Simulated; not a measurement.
# Timings for C10H22: PBE, RPA@HF and more

C10H22 (SMILES CCC(C)(C)CC(C)(C)C) has 32 atoms, and is taken here as neutral and with spin multiplicity 1. A run at the RPA@HF/6-31G* level (184 basis functions) finished in 9.0 s, on 4 threads of an Intel Xeon Platinum 8175M (Skylake). Every run below took under a minute.

Neighbour distances: C–C 1.53 to 1.56 Å, C–H 1.11 Å. Single points, computed with an electronic-structure code. Hardware for each run: 4 threads of an Intel Xeon Platinum 8175M (Skylake).

| Method | Basis | Energy (hartree) | Correlation energy (hartree) | HOMO–LUMO gap (eV) | Dipole (D) | Wall time | Notes |
| --- | --- | --- | --- | --- | --- | --- | --- |
| PBE-D4 | def2-SVP (250 functions) | −393.48894 | – | 7.39 | – | 8.0 s | no search from other starts; started from an earlier run |
| r²SCAN-D4 | def2-TZVP (442 functions) | −394.21067 | – | 7.78 | 0.04 | 27 s | no search from other starts; started from an earlier run; also forces |
| HF | 6-31G (134 functions) | −391.31525 | – | 16.60 | – | 3.7 s | no search from other starts |
| B3LYP-D4 | 6-31G (134 functions) | −394.27728 | – | 9.56 | – | 7.0 s | no search from other starts |
| PBE0-D4 | def2-SVP (250 functions) | −393.57745 | – | 9.57 | – | 12 s | no search from other starts; started from an earlier run |
| ωB97M-V | def2-SVP (250 functions) | −393.78371 | – | – | 0.05 | 39 s | also forces |
| B2PLYP | def2-TZVP (442 functions) | −394.04431 | – | – | – | 48 s | 10 frozen orbitals; no search from other starts; started from an earlier run |
| MP2 | def2-SVP (250 functions) | −392.67890 | −1.47467 | – | – | 14 s | 10 frozen orbitals; no search from other starts; started from an earlier run |
| RPA@HF | 6-31G* (184 functions) | −393.04374 | −1.56822 | – | – | 9.0 s | 10 frozen orbitals; no search from other starts |

At the same numerical settings on the same kind of machine, B3LYP-D4/6-31G took about 1.9 times as long as HF/6-31G. No ratio to HF/6-31G is drawn for the other higher levels, since the runs differ in settings.

The RPA@HF/6-31G* run was launched with `dft run in.yaml --threads 4 --pin off --events-out ev --progress --plain --max-ram 6963MiB`.

Each time is the wall time of a single run on a shared host, where other jobs can slow it. The program was a development build of December 2026, and later builds may differ in speed. Unless noted, its times include a search for a lower state from other starts. Results belong to these settings; their convergence is not shown here.
